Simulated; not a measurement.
# The cost of calculations on HfGeH4OCl4

HfGeH4OCl4 has 11 atoms, and is taken here as neutral and with spin multiplicity 1. A run at the CCSD(T)/def2-TZVPP level took 7.0 min, on 8 threads of an Intel Xeon 6975P-C (Granite Rapids). Every run below took under ten minutes.

Neighbour distances include: Hf–Cl 2.35 to 2.39 Å, Hf–O 2.26 Å, Ge–O 1.85 Å, Ge–H 1.52 to 1.54 Å. Single points, run with an electronic-structure code. Settings: def2-TZVPP; core potential.

| Method | Energy (hartree) | Dipole (D) | Wall time | Hardware | Notes |
| --- | --- | --- | --- | --- | --- |
| LDA | −4034.13946 | 6.07 | 2.8 s | 8 threads, AMD EPYC 7R43 (Zen 3) | also forces |
| PBE-D4 | −4042.79311 | 6.04 | 3.9 s | 8 threads, AMD EPYC 7R43 (Zen 3) | also forces |
| B97M-V | −4043.05292 | 6.16 | 13 s | 8 threads, AMD EPYC 7R43 (Zen 3) | also forces |
| r²SCAN-D4 | −4043.78587 | 6.26 | 7.0 s | 8 threads, AMD EPYC 7R43 (Zen 3) | also forces |
| B3LYP-D4 | −4044.06345 | 6.30 | 9.3 s | 8 threads, AMD EPYC 7R43 (Zen 3) | also forces |
| PBE0-D4 | −4042.96622 | 6.34 | 9.8 s | 8 threads, AMD EPYC 7R43 (Zen 3) | also forces |
| ωB97M-V | −4043.60969 | 6.45 | 19 s | 8 threads, AMD EPYC 7R43 (Zen 3) | also forces |
| PBE-QIDH | −4042.21592 | – | 10 s | 8 threads, AMD EPYC 7R43 (Zen 3) |  |
| MP2 | −4040.10456 | – | 6.7 s | 8 threads, AMD EPYC 7R43 (Zen 3) |  |
| CCSD(T) | −4040.23703 | – | 7.0 min | 8 threads, Intel Xeon 6975P-C (Granite Rapids) |  |

At the same numerical settings on the same kind of machine, r²SCAN-D4 took about 1.8 times as long as PBE-D4, and ωB97M-V about 4.9 times. No ratio to PBE-D4 is drawn for PBE-QIDH, MP2 or CCSD(T), since the runs differ in hardware or settings.

The CCSD(T) run was launched with `dft run input.yaml --threads 8 --pin off --max-ram 18432MiB --backend cpu --events-out ev --progress --plain --runs-dir out`.

Each time is the wall time of a single run on a host shared with other jobs, which makes it rough. The times of the program are those of a development build of December 2026. Unless noted, its times include a search for a lower state from other starts. The results hold for the settings shown, and need not be converged.
